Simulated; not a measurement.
# In5P5: results and run times by method

In5P5 has 10 atoms, and is taken here with a charge of +1 and with spin multiplicity 2. A run at the PBE0-D4/def2-SVP level (220 basis functions) finished in 45 s, on 4 threads of an Arm Neoverse V2. Every run below took under a minute.

Neighbour distances: In–In 3.25 Å, In–P 2.69 to 3.02 Å, P–P 2.19 to 2.21 Å. Single points, computed with an electronic-structure code. Settings: def2-SVP (220 functions); unrestricted; no search from other starts; core potential. Each one ran with 4 threads of an Arm Neoverse V2.
- BLYP-D4 (started from an earlier run): 16 s; energy −2656.82607 hartree
- PBE-D4 (started from an earlier run): 17 s; energy −2656.25525 hartree
- PBE0-D4: 45 s; energy −2656.34518 hartree

No ratio to PBE-D4 is drawn for PBE0-D4, since the runs differ in settings.

The PBE0-D4 run was launched with `dft run in.yaml --threads 4 --pin off --events-out ev --progress --plain --max-ram 6963MiB`.

Each time is the wall time of a single run on a host shared with other jobs, which makes it rough. The program was a development build of December 2026, and later builds may differ in speed. The results hold for the settings shown, and need not be converged.
